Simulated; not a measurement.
# Timings for CuSnF6: PBE and r²SCAN

The system is a crystal of composition CuSnF6. A run at the r²SCAN level (8 atoms, 6×6×6 k mesh) took 37 s, on 1 thread of an Intel Xeon 6975P-C (Granite Rapids). Every run below took under a minute.

Starting cell: 8 atoms, space group P-31m, edges of 5.182, 5.182 and 4.746 Å, angles of 90°, 90° and 120°, 13.79 Å³ per atom. Relaxation of cell and atoms, computed with an electronic-structure code. Further output: populations. Settings: plane waves to 420 eV with PAW; a 3×3×3 k mesh; spin-polarised. PBE took 24 s on 1 thread of an Intel Xeon 6975P-C (Granite Rapids). Result: relaxed volume 17.04 Å³/atom, no gap, net moment 1.00 μB.

Another cell: 8 atoms, space group P-31m, edges of 5.451, 5.451 and 5.660 Å, angles of 90°, 90° and 120°, 18.20 Å³ per atom. Single point with forces, stress and populations, run with an electronic-structure code. Settings: plane waves to 500 eV with PAW; a 6×6×6 k mesh; spin-polarised. r²SCAN took 37 s on 1 thread of an Intel Xeon 6975P-C (Granite Rapids). Result: no gap, pressure −3.7 GPa, largest force 0.539 eV/Å, net moment 1.00 μB.

The forces show that the atoms are well away from equilibrium.

The r²SCAN run was launched with `dft run input.yaml --threads 1 --pin off --max-ram 2560MiB --backend cpu --events-out ev --progress --plain --runs-dir out`.

Times are wall-clock times, each measured once on a host shared with other jobs, which makes it rough. The program was a development build of December 2026, and later builds may differ in speed. With spin, its times can include a search for a lower state. The 3×3×3 mesh is coarse, and a denser one would cost more. Some runs may not have reached the lowest state. Results belong to these settings; their convergence is not shown here.
